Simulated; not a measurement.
# Timings for LiAgSiH2: HF and r²SCAN

LiAgSiH2 has 5 atoms, and is taken here as neutral and with spin multiplicity 1. A run at the r²SCAN-D4/def2-SVP level (68 basis functions) needed 4.2 s, on 1 thread of an Arm Neoverse V2. Every run below took under ten seconds.

Neighbour distances include: Ag–Si 2.37 Å, Li–Ag 2.72 Å, Li–Si 2.80 Å, Si–H 1.55 Å. Single points, run with an electronic-structure code. Each run used 1 thread of an Arm Neoverse V2.

| Method | Basis | Energy (hartree) | Wall time | Notes |
| --- | --- | --- | --- | --- |
| r²SCAN-D4 | def2-SVP (68 functions) | −444.98253 | 4.2 s | no search from other starts; core potential |
| HF | STO-3G (43 functions) | −5440.52686 | 1.1 s |  |

No cost ratio is given, since the runs differ in settings.

The r²SCAN-D4/def2-SVP run was launched with `dft run input.yaml --threads 1 --pin off --max-ram 2610MiB --events-out events.jsonl --progress --plain --runs-dir runs`.

Times are wall-clock times, each measured once on a host shared with other jobs, which makes it rough. The times of the program are those of a development build of December 2026. Unless noted, its times include a search for a lower state from other starts. The results hold for the settings shown, and need not be converged.
